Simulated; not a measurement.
C2HAlSe at 2 levels of theory: results, times and hardware

C2HAlSe (SMILES [CH]=[C]1[Al+][Se]1) has 5 atoms, and is taken here with a charge of +1 and with spin multiplicity 2. A run at the r²SCAN-D4/def2-SVP level (83 basis functions) finished in 13 s, on 1 thread of an AMD EPYC (Zen 3).

Neighbour distances include: Al–Se 2.30 Å, C–Se 1.88 Å, Al–C 2.26 Å, C–C 1.21 Å. Single points, computed with an electronic-structure code. Settings: unrestricted. Each one ran with 1 thread of an AMD EPYC (Zen 3).

Method     Basis                    Energy (hartree)  Wall time  Notes
r²SCAN-D4  def2-SVP (83 functions)  −2719.92929       13 s       no search from other starts
HF         STO-3G (38 functions)    −2687.71658       7.5 s

No cost ratio is given, since the runs differ in settings. ⟨S²⟩ of the unrestricted determinant reaches 0.93, against 0.75 for a pure spin state. A busy host probably lengthened the run of HF/STO-3G.

The r²SCAN-D4/def2-SVP run was launched with:
    dft run input.yaml --threads 1 --pin off --max-ram 2610MiB --events-out events.jsonl --progress --plain --runs-dir runs

Each time is the wall time of a single run on a shared host, where other jobs can slow it. The times of the program are those of a development build of December 2026. Unless noted, its times include a search for a lower state from other starts. Results belong to these settings; their convergence is not shown here.
